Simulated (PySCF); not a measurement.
# Timings for C4H10OSi: ωB97X-D and CAM-B3LYP

C4H10OSi (SMILES COC(C)=C[SiH3]) has 16 atoms, and is taken here as neutral and with spin multiplicity 1. A run at the CAM-B3LYP/def2-TZVP level (252 basis functions) took 41 s in PySCF, on 1 thread of an Intel Xeon at 2.5 GHz. Every run below took under a minute.

Neighbour distances include: Si–C 1.85 Å, C–O 1.35 to 1.40 Å, C–C 1.35 to 1.50 Å, Si–H 1.49 to 1.50 Å. NMR calculation, computed with PySCF 2.14.0 (with in-house routines). Settings: pcSseg-1 (159 functions); density fitting; continuum solvent, chloroform. ωB97X-D took 46 s on 1 thread of an Intel Xeon at 2.5 GHz. Result: mean C shielding 101.7 ppm, mean H shielding 28.05 ppm, HOMO–LUMO gap 10.06 eV.

The geometry is the same as above. Single point, run with PySCF 2.14.0 (with in-house routines). Settings: def2-TZVP (252 functions); density fitting; continuum solvent, chloroform. CAM-B3LYP took 41 s on 1 thread of an Intel Xeon at 2.5 GHz. Result: energy −523.11318 hartree, HOMO–LUMO gap 8.83 eV, dipole 3.67 D.

Times are wall-clock times, each measured once on a host shared with other jobs, which makes it rough. Results belong to these settings; their convergence is not shown here.
